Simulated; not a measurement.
# CH10SeSi3 at 3 levels of theory: results, times and hardware

CH10SeSi3 (SMILES [SiH3]C[SiH2][Se][SiH3]) has 15 atoms, and is taken here as neutral and with spin multiplicity 1. A run at the CCSD(T)/def2-SVP level (150 basis functions) finished in 39 s, on 2 threads of an Intel Xeon at 2.7 GHz. Every run below took under a minute.

Neighbour distances: Si–Se 2.30 to 2.31 Å, Si–C 1.89 to 1.90 Å, Si–H 1.50 to 1.51 Å, C–H 1.11 Å. Single points, run with an electronic-structure code. Each one ran with 2 threads of an Intel Xeon at 2.7 GHz.
- MP2 (def2-TZVPP, 345 functions; 25 frozen orbitals): 20 s; energy −3311.27203 hartree, correlation energy −0.83437 hartree
- CCSD(T) (def2-SVP, 150 functions; 25 frozen orbitals): 39 s; energy −3310.57008 hartree, correlation energy −0.78390 hartree

No cost ratio is given, since the runs differ in settings.

Another geometry was used too. Neighbour distances: Si–Se 2.27 to 2.30 Å, Si–C 1.90 to 1.91 Å, Si–H 1.45 to 1.47 Å, C–H 1.09 Å. Single point, run with an electronic-structure code. Settings: def2-SVP (150 functions); no search from other starts. r²SCAN-D4 took 3.0 s on 2 threads of an Intel Xeon at 2.7 GHz. Result: energy −3313.49075 hartree.

The CCSD(T)/def2-SVP run was launched with `dft run input.yaml --threads 2 --pin off --max-ram 5220MiB --events-out events.jsonl --progress --plain --runs-dir runs`.

Times are wall-clock times, each measured once on a shared host, where other jobs can slow it. The program was a development build of December 2026, and later builds may differ in speed. Unless noted, its times include a search for a lower state from other starts. The results hold for the settings shown, and need not be converged.
